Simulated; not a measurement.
# Timings for LiGa15N16H: PBE, HSE06 and more

The system is a supercell of composition LiGa15N16H with a charge of −1 per cell. A run at the HSE06 level (33 atoms, 1×1×1 shifted k mesh) took 29 s, on 8 threads of an Intel Xeon Platinum 8375C (Ice Lake), building on an earlier run. Every run below took under a minute.

Cell: 33 atoms, edges of 6.437, 6.437 and 10.487 Å, angles of 90°, 90° and 120°, 11.40 Å³ per atom. Single points with forces, run with an electronic-structure code. Settings: a 1×1×1 shifted k mesh; no spin polarisation. Each one ran with 8 threads of an Intel Xeon Platinum 8375C (Ice Lake).

| Method | Basis | Gap (eV) | Largest force (eV/Å) | Wall time | Notes |
| --- | --- | --- | --- | --- | --- |
| PBE | PAW (an earlier set), 550 eV | 3.93 | 0.016 | 5.2 s |  |
| r²SCAN | PAW (an earlier set), 500 eV | 4.41 | 0.441 | 6.3 s |  |
| HSE06 | PAW (an earlier set), 420 eV | 5.47 | 0.499 | 29 s | started from an earlier run; also populations and analysis of states |

No ratio to PBE is drawn for r²SCAN or HSE06, since the runs differ in settings. At one k point in this cell, the results of HSE06 may be off.

The HSE06 run was launched with `dft run input.yaml --threads 8 --pin off --max-ram 19783MiB --backend cpu --events-out ev --progress --plain --runs-dir out`.

Each time is the wall time of a single run on a host shared with other jobs, which makes it rough. The program was a development build of December 2026, and later builds may differ in speed. Gaps lie between the cell's highest filled and lowest empty level on the k mesh. The 1×1×1 mesh is coarse, and a denser one would cost more. The results hold for the settings shown, and need not be converged.
